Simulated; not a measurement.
# How long does r²SCAN take for HgGa?

The system is a crystal of composition HgGa. A run at the r²SCAN level (2 atoms, 16×16×16 k mesh) took 24 s, on 1 thread of an Intel Xeon 6975P-C (Granite Rapids).

Cell: 2 atoms, space group Fm-3m, edges of 4.097 Å, angles of 60°, 24.31 Å³ per atom. Single points with forces, stress, bands on a path, DOS, Bader charges, populations and fields on a grid, run with an electronic-structure code. Settings: a 16×16×16 k mesh; no spin polarisation. Each run used 1 thread of an Intel Xeon 6975P-C (Granite Rapids).
- PBE (plane waves to 420 eV with PAW): 15 s; no gap, pressure 0.0 GPa
- r²SCAN (plane waves to 500 eV with PAW): 24 s; no gap, pressure −2.2 GPa

No ratio is drawn from the two times, since the runs differ in settings.

The r²SCAN run was launched with `dft run input.yaml --threads 1 --pin off --max-ram 2048MiB --backend cpu --events-out ev --progress --plain --runs-dir out`.

Each time is the wall time of a single run on a host shared with other jobs, which makes it rough. The times of the program are those of a development build of December 2026. Results belong to these settings; their convergence is not shown here.
